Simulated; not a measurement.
# How long does CCSD(T) take for C2H7ClSi2?

C2H7ClSi2 (SMILES Cl[SiH]1CC[SiH2]1) has 12 atoms, and is taken here as neutral and with spin multiplicity 1. A run at the CCSD(T)/def2-SVP level (117 basis functions) finished in 14 s, on 2 threads of an Intel Xeon at 2.7 GHz. Every run below took under a minute.

Neighbour distances include: Si–Cl 2.08 Å, Si–Si 2.34 Å, Si–C 1.91 to 1.93 Å, C–C 1.56 Å. Single points, run with an electronic-structure code. Each one ran with 2 threads of an Intel Xeon at 2.7 GHz.
- MP2 (def2-TZVPP, 286 functions; 17 frozen orbitals): 14 s; energy −1118.04605 hartree, correlation energy −0.77497 hartree
- CCSD(T) (def2-SVP, 117 functions; 17 frozen orbitals): 14 s; energy −1117.51436 hartree, correlation energy −0.69413 hartree

No cost ratio is given, since the runs differ in settings.

Another geometry was used too. Neighbour distances include: Si–Cl 2.04 Å, Si–Si 2.33 Å, Si–C 1.93 Å, C–C 1.55 Å. Single point, computed with an electronic-structure code. Settings: def2-SVP (117 functions); no search from other starts. r²SCAN-D4 took 3.3 s on 2 threads of an Intel Xeon at 2.7 GHz. Result: energy −1119.12288 hartree.

The CCSD(T)/def2-SVP run was launched with `dft run input.yaml --threads 2 --pin off --max-ram 4350MiB --events-out events.jsonl --progress --plain --runs-dir runs`.

Times are wall-clock times, each measured once on a shared host, where other jobs can slow it. The times of the program are those of a development build of December 2026. Unless noted, its times include a search for a lower state from other starts. The results hold for the settings shown, and need not be converged.
